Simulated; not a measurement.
# How long does CCSD(T) take for C2H4NSi?

C2H4NSi has 8 atoms, and is taken here with a charge of +1 and with spin multiplicity 1. A run at the CCSD(T)/def2-TZVPP level (191 basis functions) needed 43 s, on 2 threads of an Intel Xeon Platinum 8259CL (Cascade Lake). Every run below took under a minute.

Neighbour distances include: Si–C 1.89 Å, C–N 1.40 Å, C–C 1.21 Å, Si–H 1.52 Å. Single points, run with an electronic-structure code. Settings: def2-TZVPP (191 functions). Each run used 2 threads of an Intel Xeon Platinum 8259CL (Cascade Lake).
- PBE-D4: 2.6 s; energy −422.20222 hartree
- r²SCAN-D4: 4.2 s; energy −422.40156 hartree
- B3LYP-D4: 5.0 s; energy −422.54598 hartree
- PBE0-D4: 3.1 s; energy −422.23230 hartree, HOMO–LUMO gap 3.72 eV
- ωB97M-V: 9.5 s; energy −422.44284 hartree
- CCSD(T) (8 frozen orbitals): 43 s; energy −421.79018 hartree, correlation energy −0.66287 hartree

On like hardware and at like settings, r²SCAN-D4 took about 1.6 times as long as PBE-D4, ωB97M-V about 3.6 times and CCSD(T) about 16 times.

The CCSD(T) run was launched with `dft run in.yaml --threads 2 --pin off --events-out ev --progress --plain --max-ram 4352MiB`.

Times are wall-clock times, each measured once on a host shared with other jobs, which makes it rough. The program was a development build of December 2026, and later builds may differ in speed. Unless noted, its times include a search for a lower state from other starts. The results hold for the settings shown, and need not be converged.
